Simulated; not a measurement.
# How long does CCSD(T) take for C2HFIn?

C2HFIn (SMILES F[C]=[CH][In]) has 5 atoms, and is taken here as neutral and with spin multiplicity 2. A run at the CCSD(T)/def2-SVP level (73 basis functions) finished in 11 s, on 1 thread of an Arm Neoverse V1. Every run below took under a minute.

Neighbour distances: In–C 2.27 Å, C–F 1.33 Å, C–C 1.32 Å, C–H 1.09 Å. Single points, run with an electronic-structure code. Settings: unrestricted; core potential. Each run used 1 thread of an Arm Neoverse V1.
- PBE0 (def2-TZVPD, 179 functions; also forces): 15 s; energy −366.57615 hartree, dipole 2.71 D
- MP2 (def2-TZVPP, 157 functions; 7 frozen orbitals): 12 s; energy −365.74280 hartree, correlation energy −0.78927 hartree
- CCSD(T) (def2-SVP, 73 functions; 7 frozen orbitals): 11 s; energy −365.26437 hartree, correlation energy −0.52841 hartree

No ratio to PBE0/def2-TZVPD is drawn for MP2/def2-TZVPP or CCSD(T)/def2-SVP, since the runs differ in settings. ⟨S²⟩ of the unrestricted determinant reaches 0.94, against 0.75 for a pure spin state.

Another geometry was used too. Neighbour distances: In–C 2.37 Å, C–F 1.44 Å, C–C 1.30 Å, C–H 1.08 Å. Single point, run with an electronic-structure code. Settings: def2-SVP (73 functions); unrestricted; no search from other starts; core potential. r²SCAN-D4 took 5.4 s on 1 thread of an Arm Neoverse V1. Result: energy −366.52826 hartree.

The CCSD(T)/def2-SVP run was launched with `dft run input.yaml --threads 1 --pin off --max-ram 2610MiB --events-out events.jsonl --progress --plain --runs-dir runs`.

Each time is the wall time of a single run on a shared host, where other jobs can slow it. The program was a development build of December 2026, and later builds may differ in speed. Unless noted, its times include a search for a lower state from other starts. Results belong to these settings; their convergence is not shown here.
